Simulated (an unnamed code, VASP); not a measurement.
# CdBr2: results and run times by method

The system is a slab of composition CdBr2. A run at the HSE06 level (3 atoms, 6×6×1 k mesh) finished in 55 s in the unnamed code, on one NVIDIA H100 GPU and 2 threads of an AMD EPYC 7R13 (Zen 3).

Cell: 3 atoms, edges of 4.013, 4.013 and 30.037 Å, angles of 90°, 90° and 120°. Single points with forces, stress and bands on a path, computed with the unnamed code. Settings: no spin polarisation.

| Method | Basis | k mesh | Gap (eV) | Largest force (eV/Å) | Wall time | Hardware | Notes |
| --- | --- | --- | --- | --- | --- | --- | --- |
| PBE | PAW, 420 eV | 12×12×1 | 3.33 | 0.156 | 6.6 s | 2 threads, AMD EPYC 7R13 (Zen 3) |  |
| r²SCAN | PAW, 500 eV | 12×12×1 | 3.97 | 0.000 | 13 s | 2 threads, AMD EPYC 7R13 (Zen 3) |  |
| HF | PAW, 420 eV | 6×6×1 | 11.19 | 0.378 | 26 s | 1 × NVIDIA H100 + 2 threads, AMD EPYC 7R13 (Zen 3) | also fields on a grid |
| HSE06 | PAW, 420 eV | 6×6×1 | 4.54 | 0.021 | 55 s | 1 × NVIDIA H100 + 2 threads, AMD EPYC 7R13 (Zen 3) |  |
| PBE0 | PAW, 420 eV | 6×6×1 | 5.24 | 0.029 | 53 s | 1 × NVIDIA H100 + 2 threads, AMD EPYC 7R13 (Zen 3) |  |

No ratio to PBE is drawn for r²SCAN, HSE06 or PBE0, since the runs differ in hardware or settings.

Another structure of this composition, at the start: 3 atoms, edges of 4.060, 4.060 and 30.037 Å, angles of 90°, 90° and 120°. Relaxations of the atoms and part of the cell, computed with the unnamed code. Settings: a 6×6×1 k mesh; no spin polarisation. Each one ran with one NVIDIA H100 GPU and 2 threads of an AMD EPYC 7R13 (Zen 3).

| Method | Basis | Gap (eV) | Wall time | Notes |
| --- | --- | --- | --- | --- |
| LDA | PAW, 420 eV | 3.27 | 11 s | also fields on a grid |
| r²SCAN | PAW, 500 eV | 3.97 | 31 s |  |

No ratio is drawn from the two times, since the runs differ in settings.

Cell: 3 atoms, edges of 4.013, 4.013 and 30.037 Å, angles of 90°, 90° and 120°. Single points with forces and stress, run with VASP 6.6.1. Settings: no spin polarisation.

| Method | Basis | k mesh | Gap (eV) | Largest force (eV/Å) | Hardware | Notes |
| --- | --- | --- | --- | --- | --- | --- |
| PBE | PAW (Br, Cd), 400 eV | 12×12×1 | 3.32 | 0.190 | 1 MPI rank, Intel Xeon |  |
| r²SCAN | PAW (Br, Cd), 440 eV | 6×6×1 | 3.96 | 0.033 | 1 MPI rank, Intel Xeon |  |
| PBE0 | PAW (Br, Cd), 400 eV | 6×6×1 | 5.23 | 0.001 | 1 MPI rank, AMD EPYC (Zen 5) | also fields on a grid |

r²SCAN and PBE0 include a first step with PBE.

The starting cell is the same as just above. Relaxation of the atoms and part of the cell, computed with the unnamed code. Further output: fields on a grid. Settings: plane waves to 420 eV with PAW; a 6×6×1 k mesh; no spin polarisation. HSE06 took 80 s on one NVIDIA H100 GPU and 2 threads of an AMD EPYC 7R13 (Zen 3). Result: gap 4.53 eV.

Each step of the PBE0 (VASP) run was launched with `mpirun -np 1 vasp_std > vasp.out`.

Times are wall-clock times, each measured once on a host shared with other jobs, which makes it rough. Other jobs may have used the GPU too. The unnamed code was a development build of December 2026, and later builds may differ in speed. Gaps lie between the cell's highest filled and lowest empty level on the k mesh. Results belong to these settings; their convergence is not shown here.
